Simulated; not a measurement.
# How long does r²SCAN take for GeSi2H6?

GeSi2H6 (SMILES [SiH3][SiH2][GeH]) has 9 atoms, and is taken here as neutral and with spin multiplicity 3, which need not be its ground state. A run at the r²SCAN-D4/def2-SVP level (98 basis functions) finished in 2.7 s, on 2 threads of an Intel Xeon at 2.7 GHz.

Neighbour distances: Ge–Si 2.34 Å, Si–Si 2.33 Å, Ge–H 1.61 Å, Si–H 1.46 to 1.49 Å. Single points, computed with an electronic-structure code. Settings: unrestricted. Each one ran with 2 threads of an Intel Xeon at 2.7 GHz.
- r²SCAN-D4 (def2-SVP, 98 functions; no search from other starts): 2.7 s; energy −2659.00884 hartree
- HF (STO-3G, 42 functions): 0.44 s; energy −2626.38671 hartree

No ratio is drawn from the two times, since the runs differ in settings.

The r²SCAN-D4/def2-SVP run was launched with `dft run input.yaml --threads 2 --pin off --max-ram 4350MiB --events-out events.jsonl --progress --plain --runs-dir runs`.

Times are wall-clock times, each measured once on a shared host, where other jobs can slow it. The times of the program are those of a development build of December 2026. Unless noted, its times include a search for a lower state from other starts. Results belong to these settings; their convergence is not shown here.
